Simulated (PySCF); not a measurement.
# The cost of calculations on C8H7F3O

C8H7F3O (SMILES OCc1ccc(C(F)(F)F)cc1) has 19 atoms, and is taken here as neutral and with spin multiplicity 1. An NMR calculation at the PBE0/pcSseg-1 level (239 basis functions) finished in 1.9 min in PySCF, on 1 thread of an Intel Xeon Platinum 8488C (Sapphire Rapids). Every run below took under five minutes.

Neighbour distances include: C–F 1.34 Å, C–O 1.40 Å, C–C 1.39 to 1.51 Å, O–H 0.96 Å. NMR calculation, computed with PySCF 2.14.0 (with in-house routines). Settings: pcSseg-1 (239 functions); density fitting; continuum solvent, methanol. PBE0 took 1.9 min on 1 thread of an Intel Xeon Platinum 8488C (Sapphire Rapids). Result: mean C shielding 58.1 ppm, mean H shielding 25.13 ppm, HOMO–LUMO gap 6.61 eV.

Neighbour distances include: C–F 1.34 Å, C–O 1.40 Å, C–C 1.39 to 1.51 Å, O–H 0.96 Å. Single point, run with PySCF 2.14.0 (with in-house routines). Settings: ma-def2-SVP (251 functions); density fitting. ωB97X-D3(BJ) took 27 s on 1 thread of an Intel Xeon Platinum 8488C (Sapphire Rapids). Result: energy −683.52906 hartree, HOMO–LUMO gap 10.77 eV, dipole 2.46 D.

Each time is the wall time of a single run on a shared host, where other jobs can slow it. Results belong to these settings; their convergence is not shown here.
